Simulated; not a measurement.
# Ga15N15Te: results and run times by method

The system is a supercell of composition Ga15N15Te. A run at the HSE06 level (31 atoms, 1×1×1 shifted k mesh) needed 47 s, on 8 threads of an AMD EPYC 9R45 (Zen 5), building on an earlier run. Every run below took under a minute.

Cell: 31 atoms, edges of 6.437, 6.437 and 10.487 Å, angles of 90°, 90° and 120°, 12.14 Å³ per atom. Single points with forces, computed with an electronic-structure code. Settings: a 1×1×1 shifted k mesh; spin-polarised; total moment held. Each one ran with 8 threads of an AMD EPYC 9R45 (Zen 5).
- PBE (plane waves to 550 eV with PAW (an earlier set)): 3.4 s; gap 0.29 eV, largest force 0.021 eV/Å, net moment 2.00 μB
- r²SCAN (plane waves to 500 eV with PAW (an earlier set)): 5.0 s; gap 0.65 eV, largest force 0.279 eV/Å, net moment 2.00 μB
- HSE06 (plane waves to 420 eV with PAW (an earlier set); started from an earlier run; also populations, field gradients and analysis of states): 47 s; gap 1.30 eV, largest force 0.288 eV/Å, net moment 2.00 μB

No ratio to PBE is drawn for r²SCAN or HSE06, since the runs differ in settings. At one k point in this cell, the results of HSE06 may be off.

The HSE06 run was launched with `dft run input.yaml --threads 8 --pin off --max-ram 18841MiB --backend cpu --events-out ev --progress --plain --runs-dir out`.

Times are wall-clock times, each measured once on a shared host, where other jobs can slow it. The times of the program are those of a development build of December 2026. With spin, its times can include a search for a lower state. Gaps lie between the cell's highest filled and lowest empty level on the k mesh. The 1×1×1 mesh is coarse, and a denser one would cost more. Results belong to these settings; their convergence is not shown here.
